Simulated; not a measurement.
# How long does r²SCAN take for C5H4N2O?

C5H4N2O (SMILES N#Cc1ccn(O)c1) has 12 atoms, and is taken here as neutral and with spin multiplicity 1. A run at the r²SCAN-D4/def2-SVP level (132 basis functions) finished in 3.0 s, on 2 threads of an Arm Neoverse V2. Every run below took under ten seconds.

Neighbour distances include: N–O 1.38 Å, C–N 1.15 to 1.36 Å, C–C 1.36 to 1.42 Å, O–H 0.97 Å. Single points, computed with an electronic-structure code. Each one ran with 2 threads of an Arm Neoverse V2.

| Method | Basis | Energy (hartree) | HOMO–LUMO gap (eV) | Wall time | Notes |
| --- | --- | --- | --- | --- | --- |
| r²SCAN-D4 | def2-SVP (132 functions) | −377.08781 | 5.10 | 3.0 s | no search from other starts |
| HF | STO-3G (44 functions) | −370.57637 | – | 0.24 s |  |

No cost ratio is given, since the runs differ in settings.

The r²SCAN-D4/def2-SVP run was launched with `dft run input.yaml --threads 2 --pin off --max-ram 5220MiB --events-out events.jsonl --progress --plain --runs-dir runs`.

Times are wall-clock times, each measured once on a host shared with other jobs, which makes it rough. The program was a development build of December 2026, and later builds may differ in speed. Unless noted, its times include a search for a lower state from other starts. The results hold for the settings shown, and need not be converged.
